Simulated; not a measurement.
How long does B3LYP take for C14H16O2W?

C14H16O2W has 33 atoms, and is taken here with a charge of +1 and with spin multiplicity 2. A run at the B3LYP-D4/def2-TZVP level (632 basis functions) took 9.5 s, on one NVIDIA H100 GPU and 2 threads of an AMD EPYC 7R13 (Zen 3), building on an earlier run.

Neighbour distances: W–C 2.26 to 2.35 Å, C–O 1.37 to 1.42 Å, C–C 1.42 to 1.45 Å, C–H 1.10 to 1.11 Å. Single points, run with an electronic-structure code. Settings: def2-TZVP (632 functions); unrestricted; no search from other starts; density fitting; core potential. Each one ran with one NVIDIA H100 GPU and 2 threads of an AMD EPYC 7R13 (Zen 3).

Method     Energy (hartree)  Wall time  Notes
PBE-D4     −759.93913        12 s       started from an earlier run
revPBE-D4  −760.70302        14 s       started from an earlier run
r²SCAN-D4  −760.38172        16 s       started from an earlier run
B3LYP-D4   −760.78374        9.5 s      started from an earlier run
PBE0-D4    −759.93888        17 s
ωB97X-V    −760.48526        28 s       started from an earlier run

No ratio to PBE-D4 is drawn for the higher levels, because of different settings or a start from an earlier run.

The B3LYP-D4 run was launched with:
    dft run in.yaml --threads 2 --pin off --events-out ev --progress --plain --max-ram 32768MiB --backend cuda --devices 0, --max-vram 18GiB

Times are wall-clock times, each measured once on a host shared with other jobs, which makes it rough. Other jobs may have used the GPU too. The program was a development build of December 2026, and later builds may differ in speed. The results hold for the settings shown, and need not be converged.
